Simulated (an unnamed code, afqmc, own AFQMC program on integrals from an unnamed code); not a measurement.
# Timings for CB: PBE and more

CB has 2 atoms, and is taken here with a charge of −1 and with spin multiplicity 3, which need not be its ground state.

Neighbour distances: B–C 1.49 Å. Single points, run with the unnamed code. Settings: def2-TZVPD (74 functions); unrestricted. Each run used 1 thread of an AMD EPYC 7R13 (Zen 3).

| Method | Energy (hartree) | Wall time | Notes |
| --- | --- | --- | --- |
| PBE | −62.66747 | 1.9 s |  |
| r²SCAN | −62.71681 | 4.9 s |  |
| B3LYP | −62.76209 | 1.6 s |  |
| PBE0 | −62.66590 | 1.7 s |  |
| ωB97M-V | −62.73124 | 9.5 s |  |
| B2PLYP | −62.68866 | 3.1 s | 2 frozen orbitals |

No ratio to PBE is drawn for the higher levels, because of searches for a lower state. The highest filled level lies above zero in at least one run, where the extra charge is then held only by the finite basis.

The geometry is the same as above. Single point, computed with afqmc (an in-house AFQMC program). Settings: aug-cc-pVDZ (46 functions); unrestricted; 8 correlated electrons; integrals made beforehand. AFQMC/CISD (phaseless, with the CISD trial state; statistical error 0.22 millihartree) on one NVIDIA H100 GPU and 2 threads of an AMD EPYC 7R13 (Zen 3). Result: energy −62.56869 hartree.

The AFQMC/CISD/aug-cc-pVDZ run was launched with `afqmc ham --method phaseless --trial cisd --walkers 4000 --populations 20 --least-time 60 --time-step 0.005 --steps-per-block 50 --equilibration-blocks 28 --max-blocks 4000 --target-error 0.00017 --factor-cut 1e-05 --start spin_pure --seed 2552 --release-times 0.24,0.51,0.99,1.62,2.4 --release-step 0.03 --release-every 3 --taylor-order 6`.

Each time is the wall time of a single run on a shared host, where other jobs can slow it. The unnamed code was a development build of December 2026, and later builds may differ in speed. Unless noted, its times include a search for a lower state from other starts. The results hold for the settings shown, and need not be converged.
